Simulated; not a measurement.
# C5H6BNSi at 3 levels of theory: results, times and hardware

C5H6BNSi (SMILES N#CB1C=CC=C1[SiH3]) has 14 atoms, and is taken here as neutral and with spin multiplicity 1. A run at the CCSD(T)/def2-SVP level (146 basis functions) finished in 46 s, on 2 threads of an Arm Neoverse V2.

Neighbour distances include: Si–C 1.86 Å, C–N 1.16 Å, C–C 1.35 to 1.51 Å, B–C 1.54 to 1.59 Å. Single points, computed with an electronic-structure code. Each one ran with 2 threads of an Arm Neoverse V2.

| Method | Basis | Energy (hartree) | Correlation energy (hartree) | Wall time | Notes |
| --- | --- | --- | --- | --- | --- |
| MP2 | def2-TZVPP (343 functions) | −562.13272 | −1.16355 | 17 s | 12 frozen orbitals |
| CCSD(T) | def2-SVP (146 functions) | −561.62743 | −1.06286 | 46 s | 12 frozen orbitals |

No cost ratio is given, since the runs differ in settings.

Another geometry was used too. Neighbour distances include: Si–C 1.87 Å, C–N 1.15 Å, C–C 1.34 to 1.48 Å, B–C 1.51 to 1.59 Å. Single point, run with an electronic-structure code. Settings: def2-SVP (146 functions); no search from other starts. r²SCAN-D4 took 2.8 s on 2 threads of an Arm Neoverse V2. Result: energy −562.68542 hartree, HOMO–LUMO gap 1.69 eV.

The CCSD(T)/def2-SVP run was launched with `dft run input.yaml --threads 2 --pin off --max-ram 5220MiB --events-out events.jsonl --progress --plain --runs-dir runs`.

Each time is the wall time of a single run on a host shared with other jobs, which makes it rough. The program was a development build of December 2026, and later builds may differ in speed. Unless noted, its times include a search for a lower state from other starts. Results belong to these settings; their convergence is not shown here.
